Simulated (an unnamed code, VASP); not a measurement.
# Cu3Al: results and run times by method

The system is a crystal of composition Cu3Al. A run at the HSE06 level (4 atoms, 8×8×8 k mesh) needed 28 min in the unnamed code, on 2 threads of an Arm Neoverse N1.

Cell: 4 atoms, space group Pm-3m, edges of 3.687 Å, angles of 90°, 12.53 Å³ per atom. Single points with forces and stress, computed with the unnamed code. Settings: no spin polarisation.

| Method | Basis | k mesh | Gap (eV) | Pressure (GPa) | Wall time | Hardware | Notes |
| --- | --- | --- | --- | --- | --- | --- | --- |
| PBE | PAW, 420 eV | 9×9×9 | none | 0.0 | 2.8 s | 2 threads, Intel Xeon at 2.7 GHz |  |
| PBEsol | PAW, 420 eV | 14×14×14 | none | −6.1 | 3.8 s | 2 threads, Intel Xeon 6975P-C (Granite Rapids) |  |
| r²SCAN | PAW, 500 eV | 12×12×12 | none | −5.1 | 72 s | 1 thread, Intel Xeon Platinum 8259CL (Cascade Lake) | also bands on a path, DOS, Bader charges, populations and fields on a grid |
| HSE06 | PAW, 420 eV | 8×8×8 | none | −0.6 | 28 min | 2 threads, Arm Neoverse N1 | also bands on a path, DOS, populations and fields on a grid |
| PBE0 | PAW, 420 eV | 8×8×8 | none | −0.8 | 3.7 min | 2 threads, Arm Neoverse N1 | also DOS and populations |

No ratio to PBE is drawn for r²SCAN, HSE06 or PBE0, since the runs differ in hardware and settings.

Starting cell: 4 atoms, space group Pm-3m, edges of 3.637 Å, angles of 90°, 12.03 Å³ per atom. Relaxations of cell and atoms, run with VASP 6.6.1. Settings: plane waves to 600 eV with PAW (Al, Cu); a 12×12×12 k mesh; no spin polarisation.

| Method | Relaxed volume (Å³/atom) | Gap (eV) |
| --- | --- | --- |
| LDA | 11.61 | none |
| r²SCAN | 12.10 | none |

The cell relaxes to 12.10 Å³ per atom with r²SCAN, against 11.61 with LDA.

The HSE06 run was launched with `dft run input.yaml --threads 2 --pin off --max-ram 5120MiB --backend cpu --events-out ev --progress --plain --runs-dir out`.

Times are wall-clock times, each measured once on a shared host, where other jobs can slow it. The unnamed code was a development build of December 2026, and later builds may differ in speed. Results belong to these settings; their convergence is not shown here.
